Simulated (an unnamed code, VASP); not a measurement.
# How long does r²SCAN take for Bi4Te4?

The system is a slab of composition Bi4Te4. A relaxation of the atoms at the r²SCAN level (8 atoms, 8×8×1 k mesh) finished in 2.3 min in the unnamed code, on 2 threads of an Intel Xeon 6975P-C (Granite Rapids).

Cell: 8 atoms, edges of 4.598, 4.598 and 24.754 Å, angles of 90°. Single points with forces and stress, computed with VASP 6.6.1. Settings: plane waves to 400 eV with PAW (Bi_d, Te); an 8×8×1 k mesh; no spin polarisation.

| Method | Gap (eV) | Largest force (eV/Å) |
| --- | --- | --- |
| PBE | none | 0.021 |
| PBEsol | none | 0.204 |

Another structure of this composition, at the start: 8 atoms, edges of 4.573, 4.573 and 24.700 Å, angles of 90°. Relaxation of the atoms, run with the unnamed code. Further output: fields on a grid. Settings: plane waves to 500 eV with PAW; an 8×8×1 k mesh; no spin polarisation. r²SCAN took 2.3 min on 2 threads of an Intel Xeon 6975P-C (Granite Rapids). Result: no gap.

The r²SCAN run was launched with `dft run input.yaml --threads 2 --pin off --max-ram 5120MiB --backend cpu --events-out ev --progress --plain --runs-dir out`.

Each time is the wall time of a single run on a shared host, where other jobs can slow it. The times of the unnamed code are those of a development build of December 2026. The results hold for the settings shown, and need not be converged.
